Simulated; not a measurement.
GdGe: results and run times by method

The system is a crystal of composition GdGe. A relaxation of cell and atoms at the r²SCAN level (4 atoms, 12×12×12 k mesh) finished in 2.2 min, on 4 threads of an AMD EPYC 9R45 (Zen 5).

Starting cell: 4 atoms, space group Cmcm, edges of 5.844, 5.844 and 4.002 Å, angles of 90°, 90° and 136.9°, 23.35 Å³ per atom. Relaxations of cell and atoms, computed with an electronic-structure code. Further output: populations. Settings: a 12×12×12 k mesh; spin-polarised.

Method  Basis        Relaxed volume (Å³/atom)  Gap (eV)  Net moment (μB)  Wall time  Hardware
PBE     PAW, 420 eV  23.69                     none      14.46            7.5 min    1 thread, Intel Xeon 6975P-C (Granite Rapids)
r²SCAN  PAW, 500 eV  23.34                     none      14.94            2.2 min    4 threads, AMD EPYC 9R45 (Zen 5)

No cost ratio is given, since the runs differ in hardware and settings.

The r²SCAN run was launched with:
    dft run input.yaml --threads 4 --pin off --max-ram 8192MiB --backend cpu --events-out ev --progress --plain --runs-dir out

Each time is the wall time of a single run on a host shared with other jobs, which makes it rough. The times of the program are those of a development build of December 2026. With spin, its times can include a search for a lower state. Some runs may not have reached the lowest state. Results belong to these settings; their convergence is not shown here.
